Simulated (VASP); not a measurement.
Timings for YPO4: LDA and PBE0

The system is a periodic cell of composition YPO4. A run at the PBE0 level (48 atoms, 1×1×1 k mesh) finished in 7.0 min in VASP, on one NVIDIA H100 GPU and 1 MPI rank on an AMD EPYC 7R13 (Zen 3). Every run below took under ten minutes.

Cell: 48 atoms, space group I4_1/amd, edges of 9.139, 9.139 and 9.746 Å, angles of 57.8°, 57.8° and 64.5°, 11.88 Å³ per atom. Single point with forces, stress and fields on a grid, run with VASP 6.6.1. Settings: plane waves to 520 eV with PAW (O, P, Y_sv); a 1×1×1 k mesh; no spin polarisation. PBE0 (PRECFOCK = Fast) took 7.0 min on one NVIDIA H100 GPU and 1 MPI rank on an AMD EPYC 7R13 (Zen 3). Result: gap 8.92 eV, pressure −0.5 GPa, largest force 0.077 eV/Å.

The time of PBE0 includes a first step with PBE, which took 73 s.

Another cell: 48 atoms, space group I4_1/amd, edges of 9.052, 9.052 and 9.634 Å, angles of 57.9°, 57.9° and 64.3°, 11.53 Å³ per atom. Single point with forces and stress, computed with VASP 6.6.1. Settings: plane waves to 520 eV with PAW (O, P, Y_sv); a 1×1×1 k mesh; no spin polarisation. LDA took 6.8 min with 1 MPI rank on an AMD EPYC 7571. Result: gap 6.21 eV, pressure −0.6 GPa, largest force 0.088 eV/Å.

Each step of the PBE0 run was launched with:
    mpirun -np 1 vasp_gam > vasp.out

Times are wall-clock times, each measured once on a shared host, where other jobs can slow it. Other jobs may have used the GPU too. Gaps are read on the k mesh, which can miss the band edges. The 1×1×1 mesh is coarse, and a denser one would cost more. The results hold for the settings shown, and need not be converged.
